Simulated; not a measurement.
# What PBE and CCSDT(Q) cost for SiP2H

SiP2H has 4 atoms, and is taken here with a charge of +1 and with spin multiplicity 5, which need not be its ground state. A run at the CCSDT(Q)/cc-pVDZ level (59 basis functions) took 51 s, on 1 thread of an Arm Neoverse V2.

Neighbour distances: Si–P 2.12 to 2.20 Å, P–H 1.42 Å. Single points, computed with an electronic-structure code. Settings: cc-pVDZ (59 functions). Each run used 1 thread of an Arm Neoverse V2.

| Method | Energy (hartree) | Correlation energy (hartree) | Wall time | Notes |
| --- | --- | --- | --- | --- |
| PBE | −971.90621 | – | 5.5 s | unrestricted |
| r²SCAN | −972.28819 | – | 9.0 s | unrestricted |
| HF | −970.64006 | – | 1.1 s | unrestricted |
| B3LYP | −972.41771 | – | 2.8 s | unrestricted |
| PBE0 | −971.98990 | – | 2.9 s | unrestricted |
| ωB97M-V | −972.30311 | – | 12 s | unrestricted |
| B2PLYP | −971.97877 | – | 3.3 s | 15 frozen orbitals; unrestricted |
| MP2 | −970.86780 | −0.23685 | 1.3 s | 15 frozen orbitals; restricted open-shell |
| RPA@PBE | −971.06583 | −0.45788 | 9.0 s | 15 frozen orbitals; unrestricted |
| CCSD(T) | −970.92653 | −0.28647 | 5.0 s | 15 frozen orbitals; unrestricted |
| CCSDT(Q) | −970.92959 | −0.28953 | 51 s | 15 frozen orbitals; unrestricted |

No ratio to PBE is drawn for the higher levels, because of different settings or searches for a lower state. CCSDT(Q) lies 3.06 millihartree below CCSD(T).

The CCSDT(Q) run was launched with `dft run in.yaml --threads 1 --pin off --events-out ev --progress --plain --max-ram 2393MiB`.

Each time is the wall time of a single run on a shared host, where other jobs can slow it. The times of the program are those of a development build of December 2026. Unless noted, its times include a search for a lower state from other starts. Results belong to these settings; their convergence is not shown here.
